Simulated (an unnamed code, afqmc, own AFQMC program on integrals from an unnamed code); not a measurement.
The cost of calculations on CH4Ge

CH4Ge has 6 atoms, and is taken here as neutral and with spin multiplicity 3, which need not be its ground state. A run at the CCSDT(Q)/cc-pVDZ level (61 basis functions) needed 49 s in the unnamed code, on 1 thread of an Arm Neoverse V1.

Neighbour distances: Ge–C 1.97 Å, Ge–H 1.55 Å, C–H 1.09 Å. Single points, run with the unnamed code. Settings: cc-pVDZ (61 functions); unrestricted. Each one ran with 1 thread of an Arm Neoverse V1.

Method    Energy (hartree)  Correlation energy (hartree)  Dipole (D)  Wall time  Notes
PBE       −2117.01600       –                             –           2.0 s
revPBE    −2117.22561       –                             –           1.9 s
r²SCAN    −2117.36008       –                             1.08        6.5 s      also forces
HF        −2115.47035       –                             –           1.8 s
B3LYP     −2117.44271       –                             –           2.8 s
PBE0      −2117.08365       –                             1.06        3.3 s      also forces
ωB97M-V   −2117.24383       –                             0.98        14 s       also forces
B2PLYP    −2116.92294       –                             –           3.0 s      15 frozen orbitals
MP2       −2115.68304       −0.21269                      –           2.1 s      15 frozen orbitals; also forces
RPA@PBE   −2115.84171       −0.39811                      –           2.6 s      15 frozen orbitals
CCSD(T)   −2115.72256       −0.25220                      –           7.5 s      15 frozen orbitals; also forces
CCSDT(Q)  −2115.72374       −0.25338                      –           49 s       15 frozen orbitals

No ratio to PBE is drawn for the higher levels, because of different settings or searches for a lower state. CCSDT(Q) lies 1.18 millihartree below CCSD(T).

Another geometry was used too. Neighbour distances: Ge–C 1.99 Å, Ge–H 1.60 Å, C–H 1.09 to 1.10 Å. Single point, run with afqmc (an in-house AFQMC program). Settings: cc-pVTZ (129 functions); unrestricted; 12 correlated electrons; integrals made beforehand. AFQMC/CISD (phaseless, with the CISD trial state; statistical error 0.20 millihartree) result: energy −2115.84709 hartree.

Another geometry was used too. Neighbour distances: Ge–C 1.98 Å, Ge–H 1.56 Å, C–H 1.04 to 1.13 Å. The geometry need not be a minimum. Single points, run with the unnamed code. Hardware for each run: 1 thread of an Arm Neoverse V1.

Method                Basis                   Energy (hartree)  Wall time  Notes
PBE                   cc-pVDZ (61 functions)  −2117.01244       1.9 s      unrestricted
FIC-NEVPT4(SD)(10,7)  STO-3G (27 functions)   −2091.49663       1.3 s      restricted open-shell

No ratio is drawn from the two times, since the runs differ in settings.

The CCSDT(Q)/cc-pVDZ run was launched with:
    dft run in.yaml --threads 1 --pin off --events-out ev --progress --plain --max-ram 2393MiB

Each time is the wall time of a single run on a shared host, where other jobs can slow it. The times of the unnamed code are those of a development build of December 2026. Unless noted, its times include a search for a lower state from other starts. Results belong to these settings; their convergence is not shown here.
